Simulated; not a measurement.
# C3H3FLi at 2 levels of theory: results, times and hardware

C3H3FLi has 8 atoms, and is taken here as neutral and with spin multiplicity 2. A run at the r²SCAN-D4/def2-SVP level (80 basis functions) finished in 4.2 s, on 1 thread of an Arm Neoverse V1.

Neighbour distances: C–C 1.22 to 1.35 Å, Li–F 1.54 Å, Li–C 2.20 to 2.51 Å, C–H 1.05 to 1.07 Å. Single points, computed with an electronic-structure code. Settings: unrestricted. Hardware for each run: 1 thread of an Arm Neoverse V1.
- r²SCAN-D4 (def2-SVP, 80 functions; no search from other starts): 4.2 s; energy −223.13783 hartree
- HF (STO-3G, 28 functions): 0.36 s; energy −219.22320 hartree

No ratio is drawn from the two times, since the runs differ in settings. ⟨S²⟩ of the unrestricted determinant reaches 1.08, against 0.75 for a pure spin state.

The r²SCAN-D4/def2-SVP run was launched with `dft run input.yaml --threads 1 --pin off --max-ram 2610MiB --events-out events.jsonl --progress --plain --runs-dir runs`.

Each time is the wall time of a single run on a shared host, where other jobs can slow it. The times of the program are those of a development build of December 2026. Unless noted, its times include a search for a lower state from other starts. Results belong to these settings; their convergence is not shown here.
